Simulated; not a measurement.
# The cost of calculations on AgSiH4O4

AgSiH4O4 has 10 atoms, and is taken here with a charge of +1 and with spin multiplicity 1. A run at the CCSD(T)/def2-TZVPPD level (332 basis functions) needed 10 s, on one NVIDIA H100 GPU and 2 threads of an AMD EPYC 7R13 (Zen 3).

Neighbour distances: Ag–O 2.47 Å, Si–O 1.60 to 1.66 Å, O–H 0.96 Å. Single points, run with an electronic-structure code. Settings: def2-TZVPPD (332 functions); core potential. Each run used one NVIDIA H100 GPU and 2 threads of an AMD EPYC 7R13 (Zen 3).
- PBE-D4: 5.5 s; energy −739.47158 hartree
- r²SCAN-D4: 4.0 s; energy −739.80966 hartree
- B3LYP-D4: 2.3 s; energy −740.01395 hartree
- PBE0-D4: 2.4 s; energy −739.48941 hartree, HOMO–LUMO gap 5.77 eV
- ωB97M-V: 3.1 s; energy −739.77295 hartree
- CCSD(T) (9 frozen orbitals): 10 s; energy −738.78968 hartree, correlation energy −1.74929 hartree

No ratio to PBE-D4 is drawn for the higher levels, because of a GPU on a shared host.

The CCSD(T) run was launched with `dft run in.yaml --threads 2 --pin off --events-out ev --progress --plain --max-ram 22528MiB --backend cuda --devices 0, --max-vram 18GiB`.

Times are wall-clock times, each measured once on a host shared with other jobs, which makes it rough. Other jobs may have used the GPU too. The times of the program are those of a development build of December 2026. Unless noted, its times include a search for a lower state from other starts. Results belong to these settings; their convergence is not shown here.
